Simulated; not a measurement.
# FeN3H9F3: results and run times by method

FeN3H9F3 has 16 atoms, and is taken here with a charge of −1 and with spin multiplicity 5, which need not be its ground state. A run at the MP2/def2-SVPD level (235 basis functions) finished in 31 s, on 4 threads of an Arm Neoverse N1, building on an earlier run. Every run below took under five minutes.

Neighbour distances: Fe–F 1.91 to 2.11 Å, Fe–N 2.30 to 2.37 Å, N–H 1.01 to 1.03 Å. Single points, run with an electronic-structure code. Settings: unrestricted; no search from other starts; started from an earlier run. Each one ran with 4 threads of an Arm Neoverse N1.

| Method | Basis | Energy (hartree) | Correlation energy (hartree) | Wall time | Notes |
| --- | --- | --- | --- | --- | --- |
| BLYP-D4 | def2-TZVPD (360 functions) | −1733.36701 | – | 27 s |  |
| PBE-D4 | def2-TZVPD (360 functions) | −1732.64647 | – | 24 s |  |
| r²SCAN-D4 | def2-TZVPD (360 functions) | −1733.13841 | – | 57 s |  |
| HF | def2-TZVPD (360 functions) | −1729.76144 | – | 90 s |  |
| HSE06-D4 | def2-TZVPD (360 functions) | −1732.63954 | – | 1.9 min |  |
| PBE0-D4 | def2-TZVPD (360 functions) | −1732.66841 | – | 1.8 min |  |
| r²SCANh-D4 | def2-TZVPD (360 functions) | −1733.09827 | – | 2.7 min |  |
| MP2 | def2-SVPD (235 functions) | −1730.61309 | −1.53805 | 31 s | 11 frozen orbitals |

No ratio to PBE-D4/def2-TZVPD is drawn for the higher levels, because of different settings or a start from an earlier run. The highest filled level lies above zero in at least one run, where the extra charge is then held only by the finite basis.

The MP2/def2-SVPD run was launched with `dft run in.yaml --threads 4 --pin off --events-out ev --progress --plain --max-ram 8704MiB`.

Times are wall-clock times, each measured once on a host shared with other jobs, which makes it rough. The program was a development build of December 2026, and later builds may differ in speed. The results hold for the settings shown, and need not be converged.
